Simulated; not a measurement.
# The cost of calculations on CH6FKSi2

CH6FKSi2 (SMILES C[Si+]([KH-])[SiH2]F) has 11 atoms, and is taken here as neutral and with spin multiplicity 1. A run at the r²SCAN-D4/def2-SVP level (118 basis functions) needed 4.8 s, on 2 threads of an Arm Neoverse V1.

Neighbour distances include: K–Si 3.17 Å, Si–Si 2.30 Å, Si–F 1.64 Å, Si–C 1.92 Å. Single points, computed with an electronic-structure code. Hardware for each run: 2 threads of an Arm Neoverse V1.

| Method | Basis | Energy (hartree) | Wall time | Notes |
| --- | --- | --- | --- | --- |
| r²SCAN-D4 | def2-SVP (118 functions) | −1319.85801 | 4.8 s | no search from other starts |
| HF | STO-3G (47 functions) | −1303.07898 | 0.28 s |  |

No ratio is drawn from the two times, since the runs differ in settings.

The r²SCAN-D4/def2-SVP run was launched with `dft run input.yaml --threads 2 --pin off --max-ram 4350MiB --events-out events.jsonl --progress --plain --runs-dir runs`.

Times are wall-clock times, each measured once on a shared host, where other jobs can slow it. The program was a development build of December 2026, and later builds may differ in speed. Unless noted, its times include a search for a lower state from other starts. The results hold for the settings shown, and need not be converged.
